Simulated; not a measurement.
# The cost of calculations on C3H10GeSi

C3H10GeSi (SMILES C=[CH][GeH]([CH3])[SiH3]) has 15 atoms, and is taken here as neutral and with spin multiplicity 1. A run at the CCSD(T)/def2-SVP level (142 basis functions) needed 97 s, on 2 threads of an AMD EPYC (Zen 3).

Neighbour distances include: Ge–Si 2.40 Å, Ge–C 1.96 to 1.98 Å, C–C 1.35 Å, Ge–H 1.56 Å. Single points, run with an electronic-structure code. Hardware for each run: 2 threads of an AMD EPYC (Zen 3).
- MP2 (def2-TZVPP, 323 functions; 17 frozen orbitals): 37 s; energy −2484.65397 hartree, correlation energy −0.89653 hartree
- CCSD(T) (def2-SVP, 142 functions; 17 frozen orbitals): 97 s; energy −2484.10294 hartree, correlation energy −0.84251 hartree

No cost ratio is given, since the runs differ in settings.

Another geometry was used too. Neighbour distances include: Ge–Si 2.35 Å, Ge–C 1.96 to 1.98 Å, C–C 1.32 Å, Ge–H 1.52 Å. Single point, computed with an electronic-structure code. Settings: def2-SVP (142 functions); no search from other starts. r²SCAN-D4 took 6.9 s on 2 threads of an AMD EPYC (Zen 3). Result: energy −2486.25362 hartree, HOMO–LUMO gap 5.71 eV.

The CCSD(T)/def2-SVP run was launched with `dft run input.yaml --threads 2 --pin off --max-ram 5220MiB --events-out events.jsonl --progress --plain --runs-dir runs`.

Each time is the wall time of a single run on a shared host, where other jobs can slow it. The times of the program are those of a development build of December 2026. Unless noted, its times include a search for a lower state from other starts. The results hold for the settings shown, and need not be converged.
